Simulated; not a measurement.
# CH6ClGa2N: results and run times by method

CH6ClGa2N (SMILES C[NH][Ga]([Cl])[GaH2]) has 11 atoms, and is taken here as neutral and with spin multiplicity 1. A run at the CCSD(T)/def2-SVP level (140 basis functions) finished in 24 s, on 4 threads of an Arm Neoverse V1. Every run below took under a minute.

Neighbour distances include: Ga–Ga 2.45 Å, Ga–Cl 2.18 Å, Ga–N 1.81 Å, C–N 1.44 Å. Single points, run with an electronic-structure code. Each one ran with 4 threads of an Arm Neoverse V1.

| Method | Basis | Energy (hartree) | Correlation energy (hartree) | HOMO–LUMO gap (eV) | Dipole (D) | Wall time | Notes |
| --- | --- | --- | --- | --- | --- | --- | --- |
| LDA | def2-TZVPP (284 functions) | −4398.10755 | – | 2.36 | – | 2.1 s |  |
| revPBE-D4 | def2-TZVPP (284 functions) | −4406.12398 | – | 2.56 | – | 3.4 s |  |
| B97M-V | def2-TZVPP (284 functions) | −4405.63158 | – | 2.83 | – | 17 s |  |
| r²SCAN-D4 | def2-TZVPP (284 functions) | −4406.39090 | – | 2.95 | 2.80 | 8.0 s | also forces |
| HSE06-D4 | def2-TZVPP (284 functions) | −4405.71761 | – | 3.76 | – | 7.0 s |  |
| PBE0-D4 | def2-TZVPP (284 functions) | −4405.73238 | – | 4.53 | – | 6.5 s |  |
| ωB97X-V | def2-TZVPP (284 functions) | −4406.04492 | – | 8.86 | – | 14 s |  |
| PBE-QIDH | def2-TZVPP (284 functions) | −4404.95444 | – | – | – | 11 s | 25 frozen orbitals |
| MP2 | def2-TZVPP (284 functions) | −4402.95919 | −1.02869 | – | – | 7.0 s | 25 frozen orbitals |
| RPA@PBE | def2-TZVPP (284 functions) | −4403.49016 | −1.65304 | – | – | 9.5 s | 25 frozen orbitals |
| CCSD(T) | def2-SVP (140 functions) | −4402.09160 | −0.92472 | – | – | 24 s | 25 frozen orbitals |

At the same numerical settings on the same kind of machine, PBE-QIDH/def2-TZVPP took about 5.0 times as long as LDA/def2-TZVPP, MP2/def2-TZVPP about 3.3 times and RPA@PBE/def2-TZVPP about 4.5 times. No ratio to LDA/def2-TZVPP is drawn for r²SCAN-D4/def2-TZVPP or CCSD(T)/def2-SVP, since the runs differ in settings.

The CCSD(T)/def2-SVP run was launched with `dft run in.yaml --threads 4 --pin off --events-out ev --progress --plain --max-ram 10444MiB`.

Each time is the wall time of a single run on a host shared with other jobs, which makes it rough. The times of the program are those of a development build of December 2026. Unless noted, its times include a search for a lower state from other starts. The results hold for the settings shown, and need not be converged.
